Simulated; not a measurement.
# What PBE and CCSD(T) cost for CSi4

CSi4 has 5 atoms, and is taken here as neutral and with spin multiplicity 3, which need not be its ground state. A run at the CCSD(T)/def2-TZVPP level (199 basis functions) needed 9.7 min, on 4 threads of an Arm Neoverse V1, building on an earlier run. Every run below took under ten minutes.

Neighbour distances: Si–Si 2.45 to 2.58 Å, Si–C 1.77 to 2.18 Å. Single points, computed with an electronic-structure code. Settings: unrestricted; no search from other starts; started from an earlier run. Each one ran with 4 threads of an Arm Neoverse V1.

| Method | Basis | Energy (hartree) | Correlation energy (hartree) | Wall time | Notes |
| --- | --- | --- | --- | --- | --- |
| PBE-D4 | def2-TZVP (179 functions) | −1195.37990 | – | 3.5 s |  |
| r²SCAN-D4 | def2-TZVP (179 functions) | −1195.86158 | – | 9.0 s |  |
| HF | def2-TZVP (179 functions) | −1193.48220 | – | 9.5 s |  |
| B3LYP-D4 | def2-TZVP (179 functions) | −1196.06510 | – | 6.5 s |  |
| PBE0-D4 | def2-TZVP (179 functions) | −1195.46766 | – | 6.5 s |  |
| MP2 | def2-TZVP (179 functions) | −1194.02853 | −0.54630 | 3.8 s | 21 frozen orbitals |
| CCSD(T) | def2-TZVPP (199 functions) | −1194.10645 | −0.62393 | 9.7 min | 21 frozen orbitals |

No ratio to PBE-D4/def2-TZVP is drawn for the higher levels, because of different settings or a start from an earlier run.

The CCSD(T)/def2-TZVPP run was launched with `dft run in.yaml --threads 4 --pin off --events-out ev --progress --plain --max-ram 4787MiB`.

Each time is the wall time of a single run on a shared host, where other jobs can slow it. The program was a development build of December 2026, and later builds may differ in speed. Results belong to these settings; their convergence is not shown here.
